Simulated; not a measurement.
# Timings for SiN2Se: HF and r²SCAN

SiN2Se (SMILES [Si]=NN=[Se]) has 4 atoms, and is taken here as neutral and with spin multiplicity 1. A run at the r²SCAN-D4/def2-SVP level (78 basis functions) finished in 1.4 s, on 1 thread of an Intel Xeon Platinum 8488C (Sapphire Rapids). Every run below took under ten seconds.

Neighbour distances: N–Se 1.73 Å, Si–N 1.62 Å, N–N 1.26 Å. Single points, computed with an electronic-structure code. Each run used 1 thread of an Intel Xeon Platinum 8488C (Sapphire Rapids).
- r²SCAN-D4 (def2-SVP, 78 functions; no search from other starts): 1.4 s; energy −2799.89836 hartree
- HF (STO-3G, 37 functions): 0.28 s; energy −2766.51098 hartree

No ratio is drawn from the two times, since the runs differ in settings.

The r²SCAN-D4/def2-SVP run was launched with `dft run input.yaml --threads 1 --pin off --max-ram 2610MiB --events-out events.jsonl --progress --plain --runs-dir runs`.

Each time is the wall time of a single run on a host shared with other jobs, which makes it rough. The program was a development build of December 2026, and later builds may differ in speed. Unless noted, its times include a search for a lower state from other starts. The results hold for the settings shown, and need not be converged.
